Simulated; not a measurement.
# How long does CCSD(T) take for CH2MgSi?

CH2MgSi has 5 atoms, and is taken here as neutral and with spin multiplicity 1. A run at the CCSD(T)/def2-TZVPP level (133 basis functions) took 13 s, on 2 threads of an Arm Neoverse V2. Every run below took under a minute.

Neighbour distances: Mg–Si 2.72 Å, Si–C 1.70 Å, Mg–C 1.93 Å, H–H 0.75 Å. No bond of normal length joins CMgSi and H2, which come within 2.50 Å. Single points, computed with an electronic-structure code. Settings: def2-TZVPP (133 functions). Hardware for each run: 2 threads of an Arm Neoverse V2.

| Method | Energy (hartree) | Correlation energy (hartree) | HOMO–LUMO gap (eV) | Wall time | Notes |
| --- | --- | --- | --- | --- | --- |
| PBE-D4 | −528.40314 | – | – | 1.2 s |  |
| r²SCAN-D4 | −528.64047 | – | – | 2.8 s |  |
| B3LYP-D4 | −528.76896 | – | – | 1.4 s |  |
| PBE0-D4 | −528.43846 | – | 2.67 | 1.4 s |  |
| ωB97M-V | −528.66763 | – | – | 5.5 s |  |
| CCSD(T) | −527.93135 | −0.53970 | – | 13 s | 7 frozen orbitals |

At the same numerical settings on the same kind of machine, r²SCAN-D4 took about 2.2 times as long as PBE-D4, ωB97M-V about 4.4 times and CCSD(T) about 10 times.

The CCSD(T) run was launched with `dft run in.yaml --threads 2 --pin off --events-out ev --progress --plain --max-ram 4352MiB`.

Times are wall-clock times, each measured once on a host shared with other jobs, which makes it rough. The program was a development build of December 2026, and later builds may differ in speed. Unless noted, its times include a search for a lower state from other starts. The results hold for the settings shown, and need not be converged.
